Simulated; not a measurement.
Mo17S35 at 4 levels of theory: results, times and hardware

The system is a supercell of composition Mo17S35. A run at the HSE06 level (52 atoms, 1×1×1 shifted k mesh) finished in 92 s, on 8 threads of an Intel Xeon Platinum 8488C (Sapphire Rapids), building on an earlier run. Every run below took under five minutes.

Cell: 52 atoms, edges of 9.367, 9.367 and 12.083 Å, angles of 90°, 90° and 120°, 17.66 Å³ per atom. Single points with forces, computed with an electronic-structure code. Settings: a 1×1×1 shifted k mesh; no spin polarisation. Hardware for each run: 8 threads of an Intel Xeon Platinum 8488C (Sapphire Rapids).

Method  Basis                         Gap (eV)  Largest force (eV/Å)  Wall time  Notes
LDA     PAW (an earlier set), 420 eV  0.43      0.441                 9.9 s
PBE     PAW (an earlier set), 550 eV  0.45      0.020                 14 s
r²SCAN  PAW (an earlier set), 500 eV  0.54      0.400                 20 s
HSE06   PAW (an earlier set), 420 eV  –         0.579                 92 s       started from an earlier run; also populations and analysis of states

No ratio to PBE is drawn for r²SCAN or HSE06, since the runs differ in settings. At one k point in this cell, the results of HSE06 may be off.

The HSE06 run was launched with:
    dft run input.yaml --threads 8 --pin off --max-ram 18841MiB --backend cpu --events-out ev --progress --plain --runs-dir out

Each time is the wall time of a single run on a shared host, where other jobs can slow it. The program was a development build of December 2026, and later builds may differ in speed. Gaps lie between the cell's highest filled and lowest empty level on the k mesh. The 1×1×1 mesh is coarse, and a denser one would cost more. The results hold for the settings shown, and need not be converged.
